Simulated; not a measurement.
# NbH2O at 11 levels of theory: results, times and hardware

NbH2O has 4 atoms, and is taken here as neutral and with spin multiplicity 4, which need not be its ground state. A run at the CCSDT(Q)/def2-TZVPP level (115 basis functions) needed 7.0 min, on one NVIDIA H100 GPU and 2 threads of an AMD EPYC 7R13 (Zen 3). Every run below took under ten minutes.

Neighbour distances: Nb–O 2.22 Å, O–H 0.97 Å. Single points, run with an electronic-structure code. Settings: def2-TZVPP (115 functions); core potential.

| Method | Energy (hartree) | Correlation energy (hartree) | Wall time | Hardware | Notes |
| --- | --- | --- | --- | --- | --- |
| PBE | −133.23167 | – | 31 s | 1 × NVIDIA H100 + 2 threads, AMD EPYC 7R13 (Zen 3) | unrestricted |
| revPBE | −133.32291 | – | 27 s | 1 × NVIDIA H100 + 2 threads, AMD EPYC 7R13 (Zen 3) | unrestricted |
| r²SCAN | −133.29128 | – | 55 s | 1 × NVIDIA H100 + 2 threads, AMD EPYC 7R13 (Zen 3) | unrestricted |
| HF | −132.37631 | – | 22 s | 1 thread, AMD EPYC 7R13 (Zen 3) | unrestricted |
| B3LYP | −133.32600 | – | 23 s | 1 × NVIDIA H100 + 2 threads, AMD EPYC 7R13 (Zen 3) | unrestricted |
| PBE0 | −133.20695 | – | 37 s | 1 × NVIDIA H100 + 2 threads, AMD EPYC 7R13 (Zen 3) | unrestricted |
| ωB97M-V | −133.18662 | – | 25 s | 1 × NVIDIA H100 + 2 threads, AMD EPYC 7R13 (Zen 3) | unrestricted |
| B2PLYP | −133.08380 | – | 18 s | 1 × NVIDIA H100 + 2 threads, AMD EPYC 7R13 (Zen 3) | 5 frozen orbitals; unrestricted |
| RPA@PBE | −132.92708 | −0.58707 | 54 s | 1 × NVIDIA H100 + 2 threads, AMD EPYC 7R13 (Zen 3) | 5 frozen orbitals; unrestricted |
| CCSD(T) | −132.74105 | −0.37432 | 31 s | 1 × NVIDIA H100 + 2 threads, AMD EPYC 7R13 (Zen 3) | 5 frozen orbitals; restricted open-shell |
| CCSDT(Q) | −132.74338 | −0.37666 | 7.0 min | 1 × NVIDIA H100 + 2 threads, AMD EPYC 7R13 (Zen 3) | 5 frozen orbitals; restricted open-shell |

No ratio to PBE is drawn for the higher levels, because of different settings or searches for a lower state. ⟨S²⟩ of the unrestricted determinant reaches 4.31, against 3.75 for a pure spin state. CCSDT(Q) lies 2.33 millihartree below CCSD(T).

The CCSDT(Q) run was launched with `dft run in.yaml --threads 2 --pin off --events-out ev --progress --plain --max-ram 24576MiB --backend cuda --devices 0, --max-vram 18GiB`.

Times are wall-clock times, each measured once on a host shared with other jobs, which makes it rough. Other jobs may have used the GPU too. The times of the program are those of a development build of December 2026. Unless noted, its times include a search for a lower state from other starts. The results hold for the settings shown, and need not be converged.
